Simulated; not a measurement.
# Timings for CH6SSiTe: HF and B3LYP

CH6SSiTe (SMILES [SiH3][Te]CS) has 10 atoms, and is taken here as neutral and with spin multiplicity 1. A geometry optimisation at the B3LYP-D4/def2-SVPD level (154 basis functions) needed 2.9 min, on 1 thread of an Arm Neoverse V1.

Neighbour distances at the start include: Si–Te 2.53 Å, C–Te 2.19 Å, C–S 1.82 Å, S–H 1.37 Å. Geometry optimisations, computed with an electronic-structure code. Settings: def2-SVPD (154 functions); core potential. Hardware for each run: 1 thread of an Arm Neoverse V1.

| Method | Energy (hartree) | Dipole (D) | Wall time |
| --- | --- | --- | --- |
| HF | −994.57954 | 1.70 | 2.4 min |
| B3LYP-D4 | −997.32346 | 1.43 | 2.9 min |

No cost ratio is given, because of possibly different numbers of steps.

The B3LYP-D4 run was launched with `dft run input.yaml --threads 1 --pin off --max-ram 2560MiB --backend cpu --events-out ev --progress --plain --runs-dir out`.

Times are wall-clock times, each measured once on a host shared with other jobs, which makes it rough. The times of the program are those of a development build of December 2026. Unless noted, its times include a search for a lower state from other starts. The results hold for the settings shown, and need not be converged.
